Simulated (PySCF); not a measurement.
# The cost of calculations on C5H10GeSe

C5H10GeSe (SMILES C#CC(C)C[Se][GeH3]) has 17 atoms, and is taken here as neutral and with spin multiplicity 1. A run at the PBE0/def2-SVP level (184 basis functions) needed 14 s in PySCF, on 1 thread of an AMD EPYC 7B13 (Zen 3).

Neighbour distances include: Ge–Se 2.32 Å, C–Se 1.99 Å, C–C 1.20 to 1.53 Å, Ge–H 1.50 Å. NMR calculation, run with PySCF 2.14.0 (with in-house routines). Settings: pcSseg-1 (217 functions); density fitting. WP04 took 43 s on 1 thread of an AMD EPYC 7B13 (Zen 3). Result: mean C shielding 122.3 ppm, mean H shielding 29.37 ppm, HOMO–LUMO gap 5.70 eV.

The geometry is the same as above. Single point, computed with PySCF 2.14.0 (with in-house routines). Settings: def2-SVP (184 functions); density fitting. PBE0 took 14 s on 1 thread of an AMD EPYC 7B13 (Zen 3). Result: energy −4673.56146 hartree, HOMO–LUMO gap 6.73 eV, dipole 1.55 D.

Times are wall-clock times, each measured once on a host shared with other jobs, which makes it rough. Results belong to these settings; their convergence is not shown here.
